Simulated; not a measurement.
# How long does PBE0 take for C2H3GaZn?

C2H3GaZn has 7 atoms, and is taken here as neutral and with spin multiplicity 3, which need not be its ground state. A run at the PBE0/def2-TZVPD level (206 basis functions) needed 3.2 min, on 2 threads of an Intel Xeon at 2.5 GHz (Skylake/Cascade Lake).

Neighbour distances: Zn–Ga 2.89 Å, Ga–C 2.05 Å, C–C 1.34 Å, C–H 1.10 Å. Single point, run with an electronic-structure code. Settings: def2-TZVPD (206 functions); unrestricted. PBE0 took 3.2 min on 2 threads of an Intel Xeon at 2.5 GHz (Skylake/Cascade Lake). Result: energy −3781.57738 hartree.

Another geometry was used too. Neighbour distances: Zn–Ga 2.75 Å, Ga–C 2.13 Å, C–C 1.34 Å, C–H 1.09 to 1.10 Å. Single point, computed with an electronic-structure code. Settings: def2-SVP (106 functions); unrestricted; no search from other starts. r²SCAN-D4 took 12 s on 2 threads of an Intel Xeon at 2.5 GHz (Skylake/Cascade Lake). Result: energy −3781.49740 hartree.

The PBE0/def2-TZVPD run was launched with `dft run input.yaml --threads 2 --pin off --max-ram 4350MiB --events-out events.jsonl --progress --plain --runs-dir runs`.

Times are wall-clock times, each measured once on a shared host, where other jobs can slow it. The program was a development build of December 2026, and later builds may differ in speed. Unless noted, its times include a search for a lower state from other starts. The results hold for the settings shown, and need not be converged.
